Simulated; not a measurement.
# The cost of calculations on CH7BClN

CH7BClN has 11 atoms, and is taken here as neutral and with spin multiplicity 1. A run at the CCSD(T)/def2-TZVPP level (233 basis functions) needed 92 s, on 4 threads of an Arm Neoverse V1. Every run below took under five minutes.

Neighbour distances include: C–N 1.46 Å, B–N 1.48 Å, Cl–H 1.53 Å, N–H 1.01 Å. No bond of normal length joins CH6BN and HCl, which come within 1.32 Å. The geometry comes from a search for a transition state. Single points, run with an electronic-structure code. Each run used 4 threads of an Arm Neoverse V1.

| Method | Basis | Energy (hartree) | Correlation energy (hartree) | HOMO–LUMO gap (eV) | Wall time | Notes |
| --- | --- | --- | --- | --- | --- | --- |
| BLYP-D4 | def2-TZVPP (233 functions) | −582.13357 | – | – | 1.9 s |  |
| PBE-D4 | def2-TZVPP (233 functions) | −581.83068 | – | – | 1.8 s |  |
| B97M-V | def2-TZVPP (233 functions) | −582.06227 | – | – | 7.5 s |  |
| r²SCAN-D4 | def2-TZVPP (233 functions) | −582.08089 | – | – | 3.4 s |  |
| HF | STO-3G (31 functions) | −574.15846 | – | – | 0.10 s |  |
| B3LYP-D4 | def2-TZVPP (233 functions) | −582.22578 | – | – | 2.2 s |  |
| PBE0-D4 | def2-TZVPP (233 functions) | −581.88600 | – | 7.04 | 2.4 s |  |
| ωB97M-V | def2-TZVPP (233 functions) | −582.08769 | – | – | 7.0 s |  |
| PBE-QIDH | def2-TZVPP (233 functions) | −581.78054 | – | – | 4.5 s | 8 frozen orbitals |
| MP2 | def2-QZVPP (451 functions) | −581.42224 | −0.77463 | – | 23 s | 8 frozen orbitals |
| RPA@PBE | def2-TZVPP (233 functions) | −581.80105 | −1.21823 | – | 4.4 s | 8 frozen orbitals |
| CCSD(T) | def2-TZVPP (233 functions) | −581.42785 | −0.79914 | – | 92 s | 8 frozen orbitals |

On like hardware and at like settings, PBE-QIDH/def2-TZVPP took about 2.6 times as long as PBE-D4/def2-TZVPP, RPA@PBE/def2-TZVPP about 2.5 times and CCSD(T)/def2-TZVPP about 52 times. No ratio to PBE-D4/def2-TZVPP is drawn for MP2/def2-QZVPP, since the runs differ in settings.

The CCSD(T)/def2-TZVPP run was launched with `dft run in.yaml --threads 4 --pin off --events-out ev --progress --plain --max-ram 9574MiB`.

Times are wall-clock times, each measured once on a host shared with other jobs, which makes it rough. The times of the program are those of a development build of December 2026. Unless noted, its times include a search for a lower state from other starts. The results hold for the settings shown, and need not be converged.
